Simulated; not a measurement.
How long does CCSD(T) take for Si2NH6ClF2?

Si2NH6ClF2 has 12 atoms, and is taken here as neutral and with spin multiplicity 1. A run at the CCSD(T)/def2-TZVPP level (303 basis functions) finished in 14 s, on one NVIDIA H100 GPU and 5 threads of an AMD EPYC 7R13 (Zen 3). Every run below took under a minute.

Neighbour distances include: Si–Cl 2.03 Å, Si–F 1.58 to 1.60 Å, Si–N 1.82 Å, Si–H 1.49 to 1.50 Å. No bond of normal length joins SiNH3ClF2 and SiH3, which come within 1.99 Å. The geometry comes from a search for a transition state. Single points, run with an electronic-structure code.

Method     Basis                       Energy (hartree)  Correlation energy (hartree)  HOMO–LUMO gap (eV)  Wall time  Hardware                                            Notes
BLYP-D4    def2-TZVPP (303 functions)  −1297.47804       –                             –                   12 s       1 × NVIDIA H100 + 5 threads, AMD EPYC 7R13 (Zen 3)
PBE-D4     def2-TZVPP (303 functions)  −1296.77100       –                             –                   12 s       1 × NVIDIA H100 + 5 threads, AMD EPYC 7R13 (Zen 3)
B97M-V     def2-TZVPP (303 functions)  −1297.15978       –                             –                   15 s       1 × NVIDIA H100 + 5 threads, AMD EPYC 7R13 (Zen 3)
r²SCAN-D4  def2-TZVPP (303 functions)  −1297.31964       –                             –                   12 s       1 × NVIDIA H100 + 5 threads, AMD EPYC 7R13 (Zen 3)
HF         STO-3G (48 functions)       −1279.03679       –                             –                   0.25 s     5 threads, AMD EPYC 7R13 (Zen 3)
B3LYP-D4   def2-TZVPP (303 functions)  −1297.58248       –                             –                   12 s       1 × NVIDIA H100 + 5 threads, AMD EPYC 7R13 (Zen 3)
PBE0-D4    def2-TZVPP (303 functions)  −1296.86497       –                             5.62                12 s       1 × NVIDIA H100 + 5 threads, AMD EPYC 7R13 (Zen 3)
ωB97M-V    def2-TZVPP (303 functions)  −1297.36363       –                             –                   20 s       1 × NVIDIA H100 + 5 threads, AMD EPYC 7R13 (Zen 3)
PBE-QIDH   def2-TZVPP (303 functions)  −1296.57335       –                             –                   14 s       1 × NVIDIA H100 + 5 threads, AMD EPYC 7R13 (Zen 3)  18 frozen orbitals
MP2        def2-QZVPP (561 functions)  −1295.77484       −1.29461                      –                   19 s       1 × NVIDIA H100 + 5 threads, AMD EPYC 7R13 (Zen 3)  18 frozen orbitals
RPA@PBE    def2-TZVPP (303 functions)  −1296.26164       −1.91110                      –                   16 s       1 × NVIDIA H100 + 5 threads, AMD EPYC 7R13 (Zen 3)  18 frozen orbitals
CCSD(T)    def2-TZVPP (303 functions)  −1295.71935       −1.28274                      –                   14 s       1 × NVIDIA H100 + 5 threads, AMD EPYC 7R13 (Zen 3)  18 frozen orbitals

No ratio to PBE-D4/def2-TZVPP is drawn for the higher levels, because of different settings or a GPU on a shared host.

The CCSD(T)/def2-TZVPP run was launched with:
    dft run in.yaml --threads 5 --pin off --events-out ev --progress --plain --max-ram 66560MiB --backend cuda --devices 0, --max-vram 37GiB

Each time is the wall time of a single run on a shared host, where other jobs can slow it. Other jobs may have used the GPU too. The program was a development build of December 2026, and later builds may differ in speed. Unless noted, its times include a search for a lower state from other starts. Results belong to these settings; their convergence is not shown here.
